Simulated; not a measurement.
# CH4Ga at 2 levels of theory: results, times and hardware

CH4Ga has 6 atoms, and is taken here with a charge of −1 and with spin multiplicity 1. A run at the r²SCAN-D4/def2-SVPD level (90 basis functions) finished in 1.1 s, on 2 threads of an Arm Neoverse V1. Every run below took under ten seconds.

Neighbour distances: C–H 1.10 to 1.11 Å. No bond of normal length joins CH3, Ga and H, which come within 2.21 Å. Single points, computed with an electronic-structure code. Each one ran with 2 threads of an Arm Neoverse V1.
- r²SCAN-D4 (def2-SVPD, 90 functions; no search from other starts): 1.1 s; energy −1964.97227 hartree
- HF (STO-3G, 27 functions): 0.36 s; energy −1940.21360 hartree

No cost ratio is given, since the runs differ in settings.

The r²SCAN-D4/def2-SVPD run was launched with `dft run input.yaml --threads 2 --pin off --max-ram 4350MiB --events-out events.jsonl --progress --plain --runs-dir runs`.

Times are wall-clock times, each measured once on a host shared with other jobs, which makes it rough. The program was a development build of December 2026, and later builds may differ in speed. Unless noted, its times include a search for a lower state from other starts. Results belong to these settings; their convergence is not shown here.
